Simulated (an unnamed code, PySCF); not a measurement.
Si2NH4Cl3 at 11 levels of theory: results, times and hardware

Si2NH4Cl3 has 10 atoms, and is taken here as neutral and with spin multiplicity 1. A run at the CCSD(T)/def2-QZVPP level (501 basis functions) needed 81 s in the unnamed code, on one NVIDIA H100 GPU and 2 threads of an AMD EPYC 7R13 (Zen 3).

Neighbour distances: Si–Cl 2.05 Å, Si–N 1.70 to 1.76 Å, Si–H 1.49 Å, N–H 1.02 Å. Single points, run with the unnamed code.

Method     Basis                       Energy (hartree)  Dipole (D)  Wall time  Hardware                                              Notes
LDA        def2-TZVPP                  −2009.80851       2.01        2.0 s      8 threads, Intel Xeon Platinum 8259CL (Cascade Lake)  also forces
PBE-D4     def2-TZVPP                  −2016.12470       1.95        2.5 s      8 threads, Intel Xeon Platinum 8259CL (Cascade Lake)  also forces
B97M-V     def2-TZVPP                  −2016.53823       1.90        6.7 s      8 threads, Intel Xeon Platinum 8259CL (Cascade Lake)  also forces
r²SCAN-D4  def2-TZVPP                  −2016.88228       2.02        3.8 s      8 threads, Intel Xeon Platinum 8259CL (Cascade Lake)  also forces
B3LYP-D4   def2-TZVPP                  −2017.15363       2.02        4.9 s      8 threads, Intel Xeon Platinum 8259CL (Cascade Lake)  also forces
PBE0-D4    def2-TZVPP                  −2016.29858       2.04        6.7 s      8 threads, Intel Xeon Platinum 8259CL (Cascade Lake)  also forces
ωB97M-V    def2-TZVPP                  −2016.92564       2.00        11 s       8 threads, Intel Xeon Platinum 8259CL (Cascade Lake)  also forces
PBE-QIDH   def2-TZVPP                  −2015.86670       –           6.4 s      8 threads, Intel Xeon Platinum 8259CL (Cascade Lake)
MP2        def2-TZVPP                  −2014.47069       –           3.9 s      8 threads, Intel Xeon Platinum 8259CL (Cascade Lake)
CCSD(T)    def2-TZVPP                  −2014.58756       –           2.2 min    8 threads, Intel Xeon Platinum 8259CL (Cascade Lake)
CCSD(T)    def2-QZVPP (501 functions)  −2014.74008       –           81 s       1 × NVIDIA H100 + 2 threads, AMD EPYC 7R13 (Zen 3)

On like hardware and at like settings, r²SCAN-D4/def2-TZVPP took about 1.6 times as long as PBE-D4/def2-TZVPP, and ωB97M-V/def2-TZVPP about 4.6 times. No ratio to PBE-D4/def2-TZVPP is drawn for some of the others, since the runs differ in hardware or settings.

Another geometry was used too. Neighbour distances: Si–Cl 2.03 to 2.04 Å, Si–N 1.69 to 1.74 Å, Si–H 1.48 to 1.49 Å, N–H 1.01 Å. Single points, run with PySCF 2.14.0. Settings: density fitting. Hardware for each run: 2 threads of an Intel Xeon Platinum 8488C (Sapphire Rapids).

Method     Basis                       Energy (hartree)  Correlation energy (hartree)  HOMO–LUMO gap (eV)  Dipole (D)  Notes
PBE-D4     def2-TZVPP (297 functions)  −2016.12419       –                             5.79                1.91
r²SCAN-D4  def2-TZVPP (297 functions)  −2016.88293       –                             6.55                1.98
PBE0-D4    def2-TZVPP (297 functions)  −2016.29919       –                             8.08                1.99
B2PLYP     def2-TZVPP (297 functions)  −2016.37725       –                             –                   –           26 frozen orbitals
MP2        def2-TZVPP (297 functions)  −2014.47096       −1.01334                      –                   –           26 frozen orbitals
CCSD(T)    def2-SVP (124 functions)    −2013.53850       −0.83762                      –                   –           26 frozen orbitals

The CCSD(T)/def2-SVP run was launched with:
    python input.py

Each time is the wall time of a single run on a shared host, where other jobs can slow it. Other jobs may have used the GPU too. The times of the unnamed code are those of a development build of December 2026. Unless noted, its times include a search for a lower state from other starts. Results belong to these settings; their convergence is not shown here.
